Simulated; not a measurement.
# GeH3Cl2 at 2 levels of theory: results, times and hardware

GeH3Cl2 has 6 atoms, and is taken here as neutral and with spin multiplicity 2. A geometry optimisation at the B3LYP/def2-SVP level (83 basis functions) took 88 s, on 2 threads of an Arm Neoverse V2. Every run below took under five minutes.

Neighbour distances at the start: Cl–Cl 2.06 Å, Ge–H 1.54 Å. No bond of normal length joins GeH3 and Cl2, which come within 3.41 Å. Geometry optimisation, computed with an electronic-structure code. Settings: def2-SVP (83 functions); unrestricted. B3LYP took 88 s on 2 threads of an Arm Neoverse V2. Result: energy −2998.70400 hartree, dipole 3.40 D.

Neighbour distances at the start: Cl–Cl 2.07 Å, Ge–H 1.55 Å. No bond of normal length joins GeH3 and Cl2, which come within 3.41 Å. Geometry optimisation, computed with an electronic-structure code. Settings: def2-SVP (83 functions); unrestricted. PBE took 47 s on 2 threads of an Arm Neoverse V2. Result: energy −2997.92381 hartree, dipole 3.64 D.

The B3LYP run was launched with `dft run input.yaml --threads 2 --pin off --max-ram 3072MiB --backend cpu --events-out ev --progress --plain --runs-dir out`.

Each time is the wall time of a single run on a host shared with other jobs, which makes it rough. The times of the program are those of a development build of December 2026. Unless noted, its times include a search for a lower state from other starts. The results hold for the settings shown, and need not be converged.
